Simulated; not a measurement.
# How long does G₀W₀@PBE take for TlBiSe2?

The system is a crystal of composition TlBiSe2. A run at the G₀W₀@PBE level (4 atoms, 4×4×4 k mesh) took 45 s, on one NVIDIA H100 GPU and 2 threads of an AMD EPYC 7R13 (Zen 3).

Cell: 4 atoms, space group R-3m, edges of 7.978 Å, angles of 31.1°, 30.12 Å³ per atom. Single points, run with an electronic-structure code. Settings: no spin polarisation.

| Method | Basis | k mesh | Gap (eV) | Pressure (GPa) | Largest force (eV/Å) | Wall time | Hardware | Notes |
| --- | --- | --- | --- | --- | --- | --- | --- | --- |
| PBE | all-electron LAPW | 4×4×4 | 0.21 | 1.0 | 0.123 | 13 s | 2 threads, Arm Neoverse V1 | also forces and stress |
| r²SCAN | PAW, 500 eV | 6×6×6 | 0.44 | 0.0 | 0.016 | 19 s | 1 thread, AMD EPYC 7R13 (Zen 3) | also forces and stress |
| HF | PAW, 420 eV | 4×4×4 | 4.84 | 4.7 | 0.368 | 24 min | 2 threads, Intel Xeon at 2.5 GHz (Skylake/Cascade Lake) | also forces, stress and bands on a path |
| B3LYP | PAW, 420 eV | 4×4×4 | 0.99 | 2.7 | 0.060 | 22 min | 2 threads, Intel Xeon at 2.5 GHz (Skylake/Cascade Lake) | also forces, stress and bands on a path |
| HSE06 | PAW, 420 eV | 4×4×4 | 0.56 | −0.3 | 0.074 | 23 min | 2 threads, Intel Xeon at 2.5 GHz (Skylake/Cascade Lake) | also forces, stress and bands on a path |
| PBE0 | PAW, 420 eV | 4×4×4 | 1.09 | −0.3 | 0.090 | 22 min | 2 threads, Intel Xeon at 2.5 GHz (Skylake/Cascade Lake) | also forces, stress and bands on a path |
| G₀W₀@PBE | PAW, 420 eV | 4×4×4 | 0.59 | – | – | 45 s | 1 × NVIDIA H100 + 2 threads, AMD EPYC 7R13 (Zen 3) | 892 empty bands; screening to 220 eV; contour deformation |
| G₀W₀@PBEsol | PAW, 420 eV | 4×4×4 | 0.60 | – | – | 41 s | 1 × NVIDIA H100 + 2 threads, AMD EPYC 7R13 (Zen 3) | 892 empty bands; screening to 220 eV; contour deformation |

On like hardware and at like settings, PBE0 took about as long as HF. No ratio to HF is drawn for G₀W₀@PBE or G₀W₀@PBEsol, since the runs differ in hardware and settings. The 0.59 eV of G₀W₀@PBE is a quasiparticle gap; its starting point has 0.21 eV.

The starting cell is the same as above. Relaxations of cell and atoms, computed with an electronic-structure code. Settings: no spin polarisation.

| Method | Basis | k mesh | Relaxed volume (Å³/atom) | Gap (eV) | Wall time | Hardware |
| --- | --- | --- | --- | --- | --- | --- |
| PBEsol | PAW, 420 eV | 7×7×7 | 28.74 | 0.08 | 24 s | 2 threads, Arm Neoverse V2 |
| r²SCAN | PAW, 500 eV | 12×12×12 | 30.16 | 0.46 | 5.5 min | 1 thread, AMD EPYC 7R13 (Zen 3) |

No cost ratio is given, since the runs differ in hardware and settings.

Starting cell: 4 atoms, space group R-3m, edges of 7.996 Å, angles of 31°, 30.14 Å³ per atom. Relaxation of cell and atoms, computed with an electronic-structure code. Settings: plane waves to 420 eV with PAW; a 4×4×4 k mesh; no spin polarisation. HSE06 took 2.0 min on 4 threads of an Arm Neoverse V1. Result: relaxed volume 30.00 Å³/atom, gap 0.58 eV.

The HSE06 (relaxation) run was launched with `dft run input.yaml --threads 4 --pin off --max-ram 7372MiB --backend cpu --events-out ev --progress --plain --runs-dir out`.

Times are wall-clock times, each measured once on a shared host, where other jobs can slow it. Other jobs may have used the GPU too. The times of the program are those of a development build of December 2026. Gaps are read on the k mesh, which can miss the band edges. Results belong to these settings; their convergence is not shown here.
